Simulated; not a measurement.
# What r²SCAN and CCSD(T) cost for CH5Cl2Si2

CH5Cl2Si2 (SMILES Cl[SiH]1C[SiH2][Cl+]1) has 10 atoms, and is taken here with a charge of +1 and with spin multiplicity 1. A run at the CCSD(T)/def2-SVP level (111 basis functions) finished in 3.9 s, on 2 threads of an Intel Xeon 6975P-C (Granite Rapids). Every run below took under ten seconds.

Neighbour distances: Si–Cl 2.01 to 2.27 Å, Si–C 1.88 Å, Si–H 1.47 Å, C–H 1.10 Å. Single points, run with an electronic-structure code. Each one ran with 2 threads of an Intel Xeon 6975P-C (Granite Rapids).

| Method | Basis | Energy (hartree) | Correlation energy (hartree) | HOMO–LUMO gap (eV) | Wall time | Notes |
| --- | --- | --- | --- | --- | --- | --- |
| PBE0 | def2-TZVPD (260 functions) | −1539.79944 | – | 7.63 | 7.2 s | also forces |
| MP2 | def2-TZVPP (269 functions) | −1538.33451 | −0.77159 | – | 4.5 s | 21 frozen orbitals |
| CCSD(T) | def2-SVP (111 functions) | −1537.65500 | −0.66523 | – | 3.9 s | 21 frozen orbitals |

No ratio to PBE0/def2-TZVPD is drawn for MP2/def2-TZVPP or CCSD(T)/def2-SVP, since the runs differ in settings.

Another geometry was used too. Neighbour distances: Si–Cl 1.96 to 2.33 Å, Si–C 1.92 Å, Si–H 1.45 Å, C–H 1.09 Å. Single point, run with an electronic-structure code. Settings: def2-SVP (111 functions); no search from other starts. r²SCAN-D4 took 1.2 s on 2 threads of an Intel Xeon 6975P-C (Granite Rapids). Result: energy −1539.68435 hartree, HOMO–LUMO gap 6.10 eV.

The CCSD(T)/def2-SVP run was launched with `dft run input.yaml --threads 2 --pin off --max-ram 4350MiB --events-out events.jsonl --progress --plain --runs-dir runs`.

Times are wall-clock times, each measured once on a shared host, where other jobs can slow it. The times of the program are those of a development build of December 2026. Unless noted, its times include a search for a lower state from other starts. Results belong to these settings; their convergence is not shown here.
